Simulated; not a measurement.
The cost of calculations on Ca4Se4

Ca4Se4 has 8 atoms, and is taken here as neutral and with spin multiplicity 1. A run at the RPA@PBE/def2-SVP level (224 basis functions) needed 8.0 s, on 4 threads of an AMD EPYC 9R45 (Zen 5), building on an earlier run. Every run below took under ten seconds.

Neighbour distances: Ca–Se 2.79 Å, Ca–Ca 3.62 Å. Single points, computed with an electronic-structure code. Settings: no search from other starts. Hardware for each run: 4 threads of an AMD EPYC 9R45 (Zen 5).

Method     Basis                     Energy (hartree)  Correlation energy (hartree)  HOMO–LUMO gap (eV)  Wall time  Notes
PBE-D4     def2-SVP (224 functions)  −12313.34426      –                             2.99                2.9 s      started from an earlier run
r²SCAN-D4  def2-SVP (224 functions)  −12315.53307      –                             3.71                7.5 s      started from an earlier run; also forces
HF         STO-3G (124 functions)    −12174.70226      –                             7.88                1.0 s
B3LYP-D4   def2-SVP (224 functions)  −12315.88044      –                             3.98                5.5 s      started from an earlier run
PBE0-D4    def2-SVP (224 functions)  −12313.84382      –                             4.49                7.0 s      started from an earlier run
B2PLYP     def2-SVP (224 functions)  −12313.38581      –                             –                   9.0 s      56 frozen orbitals; started from an earlier run
MP2        def2-SVP (224 functions)  −12306.94461      −1.44581                      –                   5.5 s      56 frozen orbitals; started from an earlier run
RPA@PBE    def2-SVP (224 functions)  −12307.48878      −2.10669                      –                   8.0 s      56 frozen orbitals; started from an earlier run

No ratio to PBE-D4/def2-SVP is drawn for the higher levels, because of different settings or a start from an earlier run.

The RPA@PBE/def2-SVP run was launched with:
    dft run in.yaml --threads 4 --pin off --events-out ev --progress --plain --max-ram 4787MiB

Each time is the wall time of a single run on a shared host, where other jobs can slow it. The times of the program are those of a development build of December 2026. Results belong to these settings; their convergence is not shown here.
